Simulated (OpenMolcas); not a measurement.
# BClF at 7 levels of theory: results, times and hardware

BClF (SMILES F[B]Cl) has 3 atoms, and is taken here as neutral and with spin multiplicity 4, which need not be its ground state. A run at the B3LYP/STO-3G level (19 basis functions) took 5.4 s in OpenMolcas, on 1 thread of an Arm Neoverse V2. Every run below took under ten seconds.

Neighbour distances: B–Cl 1.70 Å, B–F 1.32 Å. Single points, run with OpenMolcas 26.06. Settings: STO-3G (19 functions); unrestricted. Each run used 1 thread of an Arm Neoverse V2.

| Method | Energy (hartree) | Dipole (D) | Wall time |
| --- | --- | --- | --- |
| PBE | −577.51283 | 1.25 | 5.1 s |
| SVWN5 | −575.38897 | 1.34 | 5.7 s |
| r²SCAN | −577.81175 | 1.20 | 6.3 s |
| HF | −576.75007 | 4.18 | 1.8 s |
| B3LYP | −577.83272 | 1.24 | 5.4 s |
| M06-2X | −577.85781 | 1.26 | 6.6 s |
| PBE0 | −577.60153 | 1.28 | 4.8 s |

With matching settings and hardware, r²SCAN took about 1.2 times as long as PBE, and PBE0 about as long.

The B3LYP run was launched with `pymolcas calc.inp > calc.log`.

Each time is the wall time of a single run on a shared host, where other jobs can slow it. The results hold for the settings shown, and need not be converged.
